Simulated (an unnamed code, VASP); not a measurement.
The cost of calculations on Zr2WCSeSO2

The system is an interface cell of composition Zr2WCSeSO2. A run at the HSE06 level (8 atoms, 6×6×1 k mesh) finished in 45 s in the unnamed code, on 2 threads of an AMD EPYC 9R45 (Zen 5).

Cell: 8 atoms, edges of 3.264, 3.264 and 26.000 Å, angles of 90°, 90° and 120°. Single points, run with the unnamed code. Settings: plane waves to 420 eV with PAW; no spin polarisation. Hardware for each run: 2 threads of an AMD EPYC 9R45 (Zen 5).

Method  k mesh   Gap (eV)  Largest force (eV/Å)  Wall time  Notes
PBEsol  12×12×1  0.49      0.214                 4.9 s      also forces
HSE06   6×6×1    1.12      –                     45 s       also fields on a grid

No cost ratio is given, since the runs differ in settings.

The cell is the same as above. Single points with forces and stress, computed with VASP 6.6.1. Settings: a 12×12×1 k mesh; no spin polarisation. Each one ran with 1 MPI rank on an AMD EPYC (Zen 5).

Method        Basis                                   Gap (eV)  Largest force (eV/Å)  Notes
PBEsol        PAW (C, O, S, Se, W_sv, Zr_sv), 520 eV  0.48      0.221
r²SCAN+rVV10  PAW (C, O, S, Se, W_sv, Zr_sv), 580 eV  0.76      0.077                 also fields on a grid

The HSE06 run was launched with:
    dft run input.yaml --threads 2 --pin off --max-ram 5120MiB --backend cpu --events-out ev --progress --plain --runs-dir out

Times are wall-clock times, each measured once on a host shared with other jobs, which makes it rough. The times of the unnamed code are those of a development build of December 2026. Gaps lie between the cell's highest filled and lowest empty level on the k mesh. The results hold for the settings shown, and need not be converged.
